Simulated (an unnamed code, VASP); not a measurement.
# The cost of calculations on MgCu2Br4

The system is a crystal of composition MgCu2Br4. A relaxation of cell and atoms at the r²SCAN+rVV10 level (7 atoms, 6×6×6 k mesh) took 83 s in the unnamed code, on 4 threads of an Arm Neoverse V1.

Starting cell: 7 atoms, space group I-4, edges of 6.900 Å, angles of 132.2°, 132.2° and 70°, 25.27 Å³ per atom. Relaxation of cell and atoms, run with the unnamed code. Settings: plane waves to 500 eV with PAW; a 6×6×6 k mesh; no spin polarisation. r²SCAN+rVV10 took 83 s on 4 threads of an Arm Neoverse V1. Result: relaxed volume 25.31 Å³/atom, gap 1.93 eV.

Starting cell: 7 atoms, space group P1, edges of 6.816, 6.784 and 6.869 Å, angles of 131.8°, 131.7° and 70.8°, 24.68 Å³ per atom. Relaxation of cell and atoms, run with VASP 6.6.1. Settings: plane waves to 600 eV with PAW (Br, Cu, Mg); a 4×4×4 k mesh; no spin polarisation; PBEsol. Result: relaxed volume 25.29 Å³/atom, gap 1.45 eV.

The r²SCAN+rVV10 run was launched with `dft run input.yaml --threads 4 --pin off --max-ram 4608MiB --backend cpu --events-out ev --progress --plain --runs-dir out`.

Each time is the wall time of a single run on a shared host, where other jobs can slow it. The times of the unnamed code are those of a development build of December 2026. Gaps are read on the k mesh, which can miss the band edges. Results belong to these settings; their convergence is not shown here.
